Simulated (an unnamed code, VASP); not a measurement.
# What PBE and r²SCAN cost for TiF2

The system is a crystal of composition TiF2. A run at the r²SCAN+U level (6 atoms, 6×3×6 k mesh) finished in 5.8 min in VASP, with 1 MPI rank on an Intel Xeon Platinum 8559C (Emerald Rapids).

Starting cell: 3 atoms, space group Fm-3m, edges of 3.645 Å, angles of 60°, 11.42 Å³ per atom. Relaxation of cell and atoms, computed with the unnamed code. Further output: populations. Settings: plane waves to 420 eV with PAW; a 12×12×12 k mesh; spin-polarised; PBE. Result: relaxed volume 11.66 Å³/atom, gap 0.45 eV, net moment 2.00 μB.

Another cell: 6 atoms, space group Fm-3m, edges of 3.647, 7.294 and 3.647 Å, angles of 60°, 11.44 Å³ per atom. Single point with populations and fields on a grid, computed with VASP 6.6.1. Settings: plane waves to 660 eV with PAW (F, Ti_sv); a 6×3×6 k mesh; spin-polarised. r²SCAN+U (U = 3.01 eV on Ti) took 5.8 min with 1 MPI rank on an Intel Xeon Platinum 8559C (Emerald Rapids). Result: gap 2.32 eV, pressure 2.7 GPa, net moment 4.00 μB.

The time of r²SCAN+U includes a first step with PBE, which took 1.9 min. A busy host probably lengthened the run of r²SCAN+U.

Each step of the r²SCAN+U run was launched with `mpirun -np 1 vasp_std > vasp.out`.

Each time is the wall time of a single run on a shared host, where other jobs can slow it. The unnamed code was a development build of December 2026. Gaps are read on the k mesh, which can miss the band edges. Results belong to these settings; their convergence is not shown here.
